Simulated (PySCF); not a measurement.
# The cost of calculations on C4H5FGeO

C4H5FGeO (SMILES C=C1C(F)=C1[O][GeH3]) has 12 atoms, and is taken here as neutral and with spin multiplicity 1. An NMR calculation at the PBE0/pcSseg-1 level (168 basis functions) needed 19 s in PySCF, on 1 thread of an Arm Neoverse V1. Every run below took under a minute.

Neighbour distances include: Ge–O 1.79 Å, C–F 1.33 Å, C–O 1.31 Å, C–C 1.31 to 1.46 Å. NMR calculations, computed with PySCF 2.14.0 (with in-house routines). Settings: pcSseg-1 (168 functions); density fitting. Each one ran with 1 thread of an Arm Neoverse V1.

| Method | Mean C shielding (ppm) | Mean H shielding (ppm) | HOMO–LUMO gap (eV) | Wall time | Notes |
| --- | --- | --- | --- | --- | --- |
| B97-D | 76.7 | 27.35 | 3.36 | 26 s |  |
| PBE0 | 77.4 | 27.22 | 5.24 | 19 s | also field gradients |

No ratio is drawn from the two times, since the runs differ in settings.

Each time is the wall time of a single run on a host shared with other jobs, which makes it rough. The results hold for the settings shown, and need not be converged.
